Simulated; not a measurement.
# Timings for B2GeH6: wPBEh and ωB97X-V

B2GeH6 has 9 atoms, and is taken here with a charge of +1 and with spin multiplicity 2. A run at the ωB97X-V/cc-pVDZ level (85 basis functions) needed 8.5 s, on 2 threads of an AMD EPYC 7B13 (Zen 3). Every run below took under ten seconds.

Neighbour distances: B–Ge 2.08 Å, B–B 1.60 Å, Ge–H 1.54 Å, B–H 1.19 to 1.20 Å. Single point with forces, computed with an electronic-structure code. Settings: cc-pVDZ (85 functions); unrestricted. ωB97X-V took 8.5 s on 2 threads of an AMD EPYC 7B13 (Zen 3). Result: energy −2129.63259 hartree.

Another geometry was used too. Neighbour distances: B–Ge 2.19 Å, B–B 1.68 Å, Ge–H 1.62 Å, B–H 1.25 to 1.26 Å. The geometry need not be a minimum. Single point, computed with an electronic-structure code. Settings: x2c-TZVPPall (194 functions); unrestricted. wPBEh took 7.0 s on 2 threads of an AMD EPYC 7B13 (Zen 3). Result: energy −2151.36139 hartree.

The ωB97X-V/cc-pVDZ run was launched with `dft run in.yaml --threads 2 --pin off --events-out ev --progress --plain --max-ram 4352MiB`.

Times are wall-clock times, each measured once on a host shared with other jobs, which makes it rough. The times of the program are those of a development build of December 2026. Unless noted, its times include a search for a lower state from other starts. The results hold for the settings shown, and need not be converged.
